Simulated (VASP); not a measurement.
Li3In at 2 levels of theory: results, times and hardware

The system is a crystal of composition Li3In. A relaxation of cell and atoms at the r²SCAN level (4 atoms, 10×10×10 k mesh) took 99 min in VASP, with 1 MPI rank on an AMD EPYC (Zen 5).

Starting cell: 4 atoms, space group Pm-3m, edges of 4.530 Å, angles of 90°, 23.24 Å³ per atom. Relaxations of cell and atoms, computed with VASP 6.6.1. Settings: no spin polarisation.

Method  Basis                      k mesh    Relaxed volume (Å³/atom)  Gap (eV)  Wall time  Hardware
PBEsol  PAW (In_d, Li_sv), 750 eV  6×6×6     39.49                     none      1.9 min    1 MPI rank, Intel Xeon
r²SCAN  PAW (In_d, Li_sv), 830 eV  10×10×10  40.39                     none      99 min     1 MPI rank, AMD EPYC (Zen 5)

No cost ratio is given, since the runs differ in hardware and settings. The time of r²SCAN includes a first relaxation with PBE, which took 6.7 min.

Each step of the r²SCAN run was launched with:
    mpirun -np 1 vasp_std > vasp.out

Times are wall-clock times, each measured once on a host shared with other jobs, which makes it rough. The results hold for the settings shown, and need not be converged.
